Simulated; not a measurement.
# What PBE and CCSD(T) cost for C3H6Al

C3H6Al has 10 atoms, and is taken here with a charge of +1 and with spin multiplicity 1. A run at the CCSD(T)/def2-TZVPP level (219 basis functions) took 66 s, on 2 threads of an Arm Neoverse V2. Every run below took under five minutes.

Neighbour distances: Al–C 1.93 to 2.23 Å, C–C 1.57 Å, C–H 1.09 Å. Single points, computed with an electronic-structure code. Settings: def2-TZVPP (219 functions). Each one ran with 2 threads of an Arm Neoverse V2.

| Method | Energy (hartree) | Correlation energy (hartree) | HOMO–LUMO gap (eV) | Wall time | Notes |
| --- | --- | --- | --- | --- | --- |
| PBE-D4 | −359.80805 | – | – | 2.5 s |  |
| r²SCAN-D4 | −359.99977 | – | – | 4.8 s |  |
| B3LYP-D4 | −360.13519 | – | – | 2.8 s |  |
| PBE0-D4 | −359.84348 | – | 5.02 | 3.2 s |  |
| ωB97M-V | −360.01716 | – | – | 11 s |  |
| CCSD(T) | −359.39389 | −0.63452 | – | 66 s | 8 frozen orbitals |

At the same numerical settings on the same kind of machine, r²SCAN-D4 took about 1.9 times as long as PBE-D4, ωB97M-V about 4.4 times and CCSD(T) about 26 times.

The CCSD(T) run was launched with `dft run in.yaml --threads 2 --pin off --events-out ev --progress --plain --max-ram 4352MiB`.

Each time is the wall time of a single run on a host shared with other jobs, which makes it rough. The program was a development build of December 2026, and later builds may differ in speed. Unless noted, its times include a search for a lower state from other starts. The results hold for the settings shown, and need not be converged.
